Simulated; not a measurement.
What PBEsol and HSE06 cost for In32SiO47

The system is a supercell of composition In32SiO47 with a charge of +1 per cell. A run at the HSE06 level (80 atoms, 1×1×1 shifted k mesh) finished in 49 s, on one NVIDIA GB200 GPU and 8 threads of an Arm Neoverse V2.

Cell: 80 atoms, edges of 10.161 Å, angles of 90°, 13.12 Å³ per atom. Single point with forces, populations and analysis of states, computed with an electronic-structure code. Settings: plane waves to 420 eV with PAW; a 1×1×1 shifted k mesh; spin-polarised; symmetry off. HSE06 took 49 s on one NVIDIA GB200 GPU and 8 threads of an Arm Neoverse V2. Result: gap 1.42 eV, largest force 0.448 eV/Å, net moment 1.00 μB.

Starting cell: 80 atoms, edges of 10.161 Å, angles of 90°, 13.12 Å³ per atom. Its atoms' positions may differ from those above. Relaxation of the atoms, run with an electronic-structure code. Further output: populations. Settings: plane waves to 420 eV with PAW; a 1×1×1 shifted k mesh; spin-polarised; symmetry off. PBEsol took 16 s on one NVIDIA GB200 GPU and 8 threads of an Arm Neoverse V2. Result: gap 0.47 eV, net moment 1.00 μB.

The HSE06 run was launched with:
    dft run in.yaml --threads 8 --pin off --max-ram 118750MiB --runs-dir r --events-out ev --progress --plain --backend cuda --devices 0, --max-vram 170GiB

Each time is the wall time of a single run on a host shared with other jobs, which makes it rough. Other jobs may have used the GPU too. The times of the program are those of a development build of December 2026. With spin, its times can include a search for a lower state. Gaps lie between the cell's highest filled and lowest empty level on the k mesh. Results belong to these settings; their convergence is not shown here.
